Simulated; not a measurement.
# What PBE and CCSD(T) cost for C2H8Ge

C2H8Ge has 11 atoms, and is taken here as neutral and with spin multiplicity 1. A run at the CCSD(T)/def2-TZVPP level (222 basis functions) finished in 2.1 min, on 4 threads of an Intel Xeon at 2.5 GHz, building on an earlier run. Every run below took under five minutes.

Neighbour distances: Ge–C 1.97 Å, Ge–H 1.56 Å, C–H 1.11 Å. Single points, computed with an electronic-structure code. Settings: no search from other starts; started from an earlier run. Hardware for each run: 4 threads of an Intel Xeon at 2.5 GHz.

| Method | Basis | Energy (hartree) | Correlation energy (hartree) | HOMO–LUMO gap (eV) | Wall time | Notes |
| --- | --- | --- | --- | --- | --- | --- |
| LDA | def2-TZVP (158 functions) | −2154.09914 | – | 7.53 | 2.2 s |  |
| PBE-D4 | def2-TZVP (158 functions) | −2157.62564 | – | 7.55 | 2.4 s |  |
| r²SCAN-D4 | def2-TZVP (158 functions) | −2157.99951 | – | 8.48 | 4.1 s |  |
| B3LYP-D4 | def2-TZVP (158 functions) | −2158.12910 | – | 9.01 | 3.5 s |  |
| CAM-B3LYP-D4 | def2-TZVP (158 functions) | −2158.13626 | – | 11.68 | 4.7 s |  |
| PBE0-D4 | def2-TZVP (158 functions) | −2157.70048 | – | 9.56 | 4.8 s |  |
| PBE-QIDH | def2-TZVP (158 functions) | −2157.35194 | – | – | 7.0 s | 11 frozen orbitals |
| MP2 | def2-TZVP (158 functions) | −2156.40040 | −0.60846 | – | 5.5 s | 11 frozen orbitals |
| RPA@PBE | def2-TZVP (158 functions) | −2156.76843 | −1.02201 | – | 8.6 s | 11 frozen orbitals |
| CCSD(T) | def2-TZVPP (222 functions) | −2156.48874 | −0.69437 | – | 2.1 min | 11 frozen orbitals |

No ratio to PBE-D4/def2-TZVP is drawn for the higher levels, because of different settings or a start from an earlier run.

The CCSD(T)/def2-TZVPP run was launched with `dft run in.yaml --threads 4 --pin off --events-out ev --progress --plain --max-ram 3916MiB`.

Times are wall-clock times, each measured once on a shared host, where other jobs can slow it. The times of the program are those of a development build of December 2026. Results belong to these settings; their convergence is not shown here.
